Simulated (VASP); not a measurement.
# BaSrCeZrO6 at 2 levels of theory: results, times and hardware

The system is a periodic cell of composition BaSrCeZrO6. A run at the r²SCAN level (20 atoms, 4×4×3 k mesh) finished in 91 min in VASP, with 2 MPI ranks on an AMD EPYC 7R13 (Zen 3).

Cell: 20 atoms, space group P-1, edges of 6.068, 6.093 and 8.583 Å, angles of 90.2°, 90.1° and 90.2°, 15.87 Å³ per atom. Single points with forces, stress and field gradients, run with VASP 6.6.1. Settings: plane waves to 520 eV with PAW (Ba_sv, Ce, O, Sr_sv, Zr_sv); a 4×4×3 k mesh; no spin polarisation.

| Method | Gap (eV) | Pressure (GPa) | Largest force (eV/Å) | Wall time | Hardware |
| --- | --- | --- | --- | --- | --- |
| PBE | 2.25 | −0.6 | 0.215 | 16 min | 4 MPI ranks, AMD EPYC 7R13 (Zen 3) |
| r²SCAN | 2.51 | −3.0 | 0.264 | 91 min | 2 MPI ranks, AMD EPYC 7R13 (Zen 3) |

No ratio is drawn from the two times, since the runs differ in hardware and settings. The gap is 0.26 eV wider with r²SCAN than with PBE. The time of r²SCAN includes a first step with PBE, which took 38 min. A busy host probably lengthened the run of r²SCAN.

Each step of the r²SCAN run was launched with `mpirun -np 2 vasp_std > vasp.out`.

Times are wall-clock times, each measured once on a host shared with other jobs, which makes it rough. Gaps are read on the k mesh, which can miss the band edges. The results hold for the settings shown, and need not be converged.
